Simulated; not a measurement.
How long does r²SCAN take for K11?

The system is a slab of composition K11. A run at the r²SCAN level (11 atoms, 6×9×1 k mesh) took 1.9 min, on 2 threads of an Intel Xeon at 2.3 GHz.

Starting cell: 11 atoms, edges of 7.468, 4.573 and 41.558 Å, angles of 90°. Relaxation of the atoms, computed with an electronic-structure code. Settings: plane waves to 420 eV with PAW; a 6×9×1 k mesh; no spin polarisation. PBE took 3.6 min on 2 threads of an Intel Xeon at 2.3 GHz. Result: no gap.

Another structure of this composition: 11 atoms, edges of 7.549, 4.623 and 41.792 Å, angles of 90°. Single point with forces, computed with an electronic-structure code. Settings: plane waves to 500 eV with PAW; a 6×9×1 k mesh; no spin polarisation. r²SCAN took 1.9 min on 2 threads of an Intel Xeon at 2.3 GHz. Result: no gap, largest force 0.040 eV/Å.

The r²SCAN run was launched with:
    dft run input.yaml --threads 2 --pin off --max-ram 4096MiB --backend cpu --events-out ev --progress --plain --runs-dir out

Times are wall-clock times, each measured once on a host shared with other jobs, which makes it rough. The times of the program are those of a development build of December 2026. Results belong to these settings; their convergence is not shown here.
